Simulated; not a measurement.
# The cost of calculations on C8H20BNO

C8H20BNO has 31 atoms, and is taken here with a charge of −1 and with spin multiplicity 2. A run at the PBE0-D4/def2-TZVP level (461 basis functions) finished in 1.7 min, on 4 threads of an Arm Neoverse V2. Every run below took under five minutes.

Neighbour distances include: C–O 1.41 Å, B–O 1.47 Å, C–N 1.48 to 1.49 Å, B–N 1.76 Å. Single points, computed with an electronic-structure code. Settings: def2-TZVP (461 functions); unrestricted; no search from other starts. Each one ran with 4 threads of an Arm Neoverse V2.
- PBE-D4 (started from an earlier run): 26 s; energy −471.28116 hartree
- BHLYP-D4 (started from an earlier run): 1.7 min; energy −471.61074 hartree
- PBE0-D4: 1.7 min; energy −471.33694 hartree

No ratio to PBE-D4 is drawn for BHLYP-D4 or PBE0-D4, because of different settings or a start from an earlier run. The highest filled level lies above zero in at least one run, where the extra charge is then held only by the finite basis.

The PBE0-D4 run was launched with `dft run in.yaml --threads 4 --pin off --events-out ev --progress --plain --max-ram 6963MiB`.

Each time is the wall time of a single run on a shared host, where other jobs can slow it. The times of the program are those of a development build of December 2026. Results belong to these settings; their convergence is not shown here.
